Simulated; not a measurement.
# How long does B3LYP take for C3H4Se?

C3H4Se (SMILES C=C1C[Se]1) has 8 atoms, and is taken here as neutral and with spin multiplicity 3, which need not be its ground state. A run at the B3LYP-D3(BJ)-ATM/def2-SVP level (94 basis functions) needed 14 s, on 2 threads of an Arm Neoverse V1.

Neighbour distances: C–Se 1.89 to 1.99 Å, C–C 1.32 to 1.44 Å, C–H 1.08 to 1.09 Å. Single point with forces, computed with an electronic-structure code. Settings: cc-pVTZ (189 functions); unrestricted. revPBE-D4 took 17 s on 2 threads of an Arm Neoverse V1. Result: energy −2517.96464 hartree, dipole 0.97 D.

Another geometry was used too. Neighbour distances: C–Se 1.84 to 2.04 Å, C–C 1.30 to 1.37 Å, C–H 0.98 to 1.28 Å. The geometry need not be a minimum. Single point with forces, computed with an electronic-structure code. Settings: def2-SVP (94 functions); restricted open-shell. B3LYP-D3(BJ)-ATM took 14 s on 2 threads of an Arm Neoverse V1. Result: energy −2517.69638 hartree, dipole 0.52 D.

The B3LYP-D3(BJ)-ATM/def2-SVP run was launched with `dft run in.yaml --threads 2 --pin off --events-out ev --progress --plain --max-ram 4352MiB`.

Times are wall-clock times, each measured once on a shared host, where other jobs can slow it. The program was a development build of December 2026, and later builds may differ in speed. Unless noted, its times include a search for a lower state from other starts. The results hold for the settings shown, and need not be converged.
